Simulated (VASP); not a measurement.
# TlGaSe2: results and run times by method

The system is a periodic cell of composition TlGaSe2. A run at the r²SCAN level (8 atoms, 4×3×3 shifted k mesh) took 11 min in VASP, with 1 MPI rank on an Intel Xeon Platinum 8375C (Ice Lake).

Cell: 8 atoms, space group P1, edges of 6.683, 6.833 and 6.547 Å, angles of 103.9°, 119.9° and 59°, 27.77 Å³ per atom. Single points with forces and stress, computed with VASP 6.6.1. Settings: a 4×3×3 shifted k mesh; no spin polarisation.
- RPBE (plane waves to 500 eV with PAW (Ga_d, Se, Tl_d)): 3.3 min with 1 MPI rank on an Intel Xeon Platinum 8259CL (Cascade Lake); gap 1.09 eV, pressure −0.8 GPa, largest force 1.168 eV/Å
- r²SCAN (plane waves to 520 eV with PAW (Ga_d, Se, Tl_d); also populations): 11 min with 1 MPI rank on an Intel Xeon Platinum 8375C (Ice Lake); gap 1.34 eV, pressure −4.2 GPa, largest force 1.501 eV/Å

No cost ratio is given, since the runs differ in hardware and settings. The forces show that the atoms are well away from equilibrium. The time of r²SCAN includes a first step with PBE, which took 3.1 min.

Each step of the r²SCAN run was launched with `mpirun -np 1 vasp_std > vasp.out`.

Times are wall-clock times, each measured once on a host shared with other jobs, which makes it rough. Gaps are read on the k mesh, which can miss the band edges. Results belong to these settings; their convergence is not shown here.
